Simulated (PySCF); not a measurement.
# The cost of calculations on C6H10OSi2

C6H10OSi2 has 19 atoms, and is taken here as neutral and with spin multiplicity 1. An NMR calculation at the PBE0/pcSseg-1 level (217 basis functions) finished in 75 s in PySCF, on 1 thread of an Arm Neoverse N1.

Neighbour distances include: Si–Si 2.65 Å, Si–C 1.86 to 1.91 Å, C–O 1.34 to 1.37 Å, C–C 1.36 to 1.43 Å. NMR calculations, run with PySCF 2.14.0 (with in-house routines). Settings: pcSseg-1 (217 functions); density fitting. Each one ran with 1 thread of an Arm Neoverse N1.
- PBE0 (continuum solvent, dimethylsulfoxide): 75 s; mean C shielding 93.1 ppm, mean H shielding 27.21 ppm, HOMO–LUMO gap 6.27 eV
- mPW1PW91: 68 s; mean C shielding 92.4 ppm, mean H shielding 27.40 ppm, HOMO–LUMO gap 6.28 eV

No ratio is drawn from the two times, since the runs differ in settings.

Times are wall-clock times, each measured once on a shared host, where other jobs can slow it. Results belong to these settings; their convergence is not shown here.
